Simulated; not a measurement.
Timings for Cu3Al: PBE and r²SCAN

The system is a crystal of composition Cu3Al. A run at the r²SCAN level (4 atoms, 14×14×14 k mesh) took 1.7 min, on 1 thread of an Intel Xeon at 2.5 GHz (Skylake/Cascade Lake).

Cell: 4 atoms, space group I4/mmm, edges of 4.546 Å, angles of 132.6°, 132.6° and 69.4°, 12.51 Å³ per atom. Single points with forces and stress, computed with an electronic-structure code. Settings: a 14×14×14 k mesh; no spin polarisation. Each run used 1 thread of an Intel Xeon at 2.5 GHz (Skylake/Cascade Lake).

Method  Basis        Gap (eV)  Pressure (GPa)  Wall time  Notes
PBE     PAW, 420 eV  none      0.0             3.3 min    also bands on a path, DOS, Bader charges, populations and fields on a grid
r²SCAN  PAW, 500 eV  none      −5.1            1.7 min

No ratio is drawn from the two times, since the runs differ in settings.

The r²SCAN run was launched with:
    dft run input.yaml --threads 1 --pin off --max-ram 2560MiB --backend cpu --events-out ev --progress --plain --runs-dir out

Each time is the wall time of a single run on a host shared with other jobs, which makes it rough. The program was a development build of December 2026, and later builds may differ in speed. Results belong to these settings; their convergence is not shown here.
